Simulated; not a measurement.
# GaGe9H18: results and run times by method

GaGe9H18 has 28 atoms, and is taken here with a charge of −1 and with spin multiplicity 1. A run at the RPA@PBE/def2-SVP level (410 basis functions) needed 14 s, on one NVIDIA H100 GPU and 2 threads of an AMD EPYC 7R13 (Zen 3), building on an earlier run. Every run below took under a minute.

Neighbour distances: Ge–Ge 2.45 to 2.46 Å, Ga–Ge 2.48 to 2.49 Å, Ge–H 1.56 to 1.57 Å, Ga–H 1.59 Å. Single points, computed with an electronic-structure code. Settings: no search from other starts. Hardware for each run: one NVIDIA H100 GPU and 2 threads of an AMD EPYC 7R13 (Zen 3).

| Method | Basis | Energy (hartree) | Correlation energy (hartree) | HOMO–LUMO gap (eV) | Wall time | Notes |
| --- | --- | --- | --- | --- | --- | --- |
| PBE-D4 | def2-SVP (410 functions) | −20623.22240 | – | 4.01 | 3.3 s | density fitting; started from an earlier run |
| r²SCAN-D4 | def2-TZVP (588 functions) | −20628.88180 | – | 4.31 | 8.0 s | density fitting; started from an earlier run; also forces |
| HF | STO-3G (198 functions) | −20377.50126 | – | 13.49 | 15 s |  |
| HSE06-D4 | def2-TZVP (588 functions) | −20626.38264 | – | 4.82 | 8.5 s | density fitting; started from an earlier run |
| PBE0-D4 | def2-SVP (410 functions) | −20623.78103 | – | 5.65 | 3.4 s | density fitting; started from an earlier run |
| B2PLYP | def2-TZVP (588 functions) | −20625.22113 | – | – | 18 s | 90 frozen orbitals; density fitting; started from an earlier run; also forces |
| MP2 | def2-SVP (410 functions) | −20611.92641 | −2.33318 | – | 24 s | 90 frozen orbitals; started from an earlier run |
| RPA@PBE | def2-SVP (410 functions) | −20612.91770 | −3.54016 | – | 14 s | 90 frozen orbitals; started from an earlier run |

No ratio to PBE-D4/def2-SVP is drawn for the higher levels, because of different settings or a start from an earlier run.

The RPA@PBE/def2-SVP run was launched with `dft run in.yaml --threads 2 --pin off --events-out ev --progress --plain --max-ram 32768MiB --backend cuda --devices 0, --max-vram 18GiB`.

Times are wall-clock times, each measured once on a shared host, where other jobs can slow it. Other jobs may have used the GPU too. The program was a development build of December 2026, and later builds may differ in speed. The results hold for the settings shown, and need not be converged.
